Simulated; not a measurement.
# Timings for TaWSi: PBEsol and r²SCAN

The system is a crystal of composition TaWSi. A relaxation of cell and atoms at the r²SCAN level (12 atoms, 8×6×6 k mesh) needed 12 min, on 2 threads of an Intel Xeon Platinum 8259CL (Cascade Lake).

Starting cell: 12 atoms, space group Pm, edges of 4.973, 6.056 and 6.056 Å, angles of 90°, 15.20 Å³ per atom. Relaxation of cell and atoms, computed with an electronic-structure code. Settings: plane waves to 500 eV with PAW; an 8×6×6 k mesh; no spin polarisation. r²SCAN took 12 min on 2 threads of an Intel Xeon Platinum 8259CL (Cascade Lake). Result: relaxed volume 15.20 Å³/atom, no gap.

Starting cell: 12 atoms, space group Amm2, edges of 4.962, 6.033 and 6.033 Å, angles of 90°, 15.05 Å³ per atom. Relaxation of cell and atoms, computed with an electronic-structure code. Settings: plane waves to 420 eV with PAW; an 8×6×6 k mesh; no spin polarisation. PBEsol took 6.7 min on 2 threads of an Arm Neoverse V2. Result: relaxed volume 15.05 Å³/atom, no gap.

The r²SCAN run was launched with `dft run input.yaml --threads 2 --pin off --max-ram 5120MiB --backend cpu --events-out ev --progress --plain --runs-dir out`.

Times are wall-clock times, each measured once on a host shared with other jobs, which makes it rough. The times of the program are those of a development build of December 2026. Results belong to these settings; their convergence is not shown here.
